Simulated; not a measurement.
Timings for C2H5GaSi: r²SCAN, CCSD(T) and more

C2H5GaSi has 9 atoms, and is taken here as neutral and with spin multiplicity 1. A run at the CCSD(T)/def2-SVP level (103 basis functions) took 7.5 s, on 2 threads of an Arm Neoverse V2.

Neighbour distances include: Ga–Si 2.59 Å, Si–C 1.87 Å, C–C 1.36 Å, Si–H 1.49 to 1.50 Å. Single points, run with an electronic-structure code. Hardware for each run: 2 threads of an Arm Neoverse V2.

Method   Basis                       Energy (hartree)  Correlation energy (hartree)  HOMO–LUMO gap (eV)  Dipole (D)  Wall time  Notes
PBE0     def2-TZVPD (216 functions)  −2293.08230       –                             3.52                1.14        7.2 s      also forces
MP2      def2-TZVPP (222 functions)  −2291.47258       −0.65951                      –                   –           7.2 s      16 frozen orbitals
CCSD(T)  def2-SVP (103 functions)    −2291.00218       −0.62686                      –                   –           7.5 s      16 frozen orbitals

No ratio to PBE0/def2-TZVPD is drawn for MP2/def2-TZVPP or CCSD(T)/def2-SVP, since the runs differ in settings.

Another geometry was used too. Neighbour distances include: Ga–Si 2.62 Å, Si–C 1.89 Å, C–C 1.35 Å, Si–H 1.48 to 1.49 Å. Single point, run with an electronic-structure code. Settings: def2-SVP (103 functions); no search from other starts. r²SCAN-D4 took 1.7 s on 2 threads of an Arm Neoverse V2. Result: energy −2293.03250 hartree.

The CCSD(T)/def2-SVP run was launched with:
    dft run input.yaml --threads 2 --pin off --max-ram 4350MiB --events-out events.jsonl --progress --plain --runs-dir runs

Each time is the wall time of a single run on a shared host, where other jobs can slow it. The times of the program are those of a development build of December 2026. Unless noted, its times include a search for a lower state from other starts. The results hold for the settings shown, and need not be converged.
